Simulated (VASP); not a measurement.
# The cost of calculations on B2GeC2

The system is a periodic cell of composition B2GeC2. A run at the HSE06 level (5 atoms, 8×4×4 k mesh) needed 17 min in VASP, with 4 MPI ranks on an Intel Xeon 6975P-C (Granite Rapids).

Cell: 5 atoms, edges of 2.754, 4.675 and 5.471 Å, angles of 93.7°, 90.6° and 90°, 14.06 Å³ per atom. Single points with forces and stress, run with VASP 6.6.1. Settings: plane waves to 520 eV with PAW (B, C, Ge_d); no spin polarisation. Hardware for each run: 4 MPI ranks on an Intel Xeon 6975P-C (Granite Rapids).

| Method | k mesh | Gap (eV) | Pressure (GPa) | Largest force (eV/Å) | Wall time | Notes |
| --- | --- | --- | --- | --- | --- | --- |
| PBE | 8×4×4 | 0.17 | 0.1 | 0.033 | 25 s |  |
| r²SCAN | 10×6×6 | 0.27 | −1.9 | 0.206 | 2.0 min |  |
| HSE06 | 8×4×4 | 0.56 | −2.2 | 0.283 | 17 min | PRECFOCK = Fast |

No ratio to PBE is drawn for r²SCAN or HSE06, since the runs differ in settings. The gap is 0.39 eV wider with HSE06 than with PBE. The time of HSE06 includes a first step with PBE, which took 18 s. A busy host probably lengthened the runs of PBE and HSE06.

Each step of the HSE06 run was launched with `mpirun -np 4 vasp_std > vasp.out`.

Times are wall-clock times, each measured once on a shared host, where other jobs can slow it. Gaps are read on the k mesh, which can miss the band edges. Results belong to these settings; their convergence is not shown here.
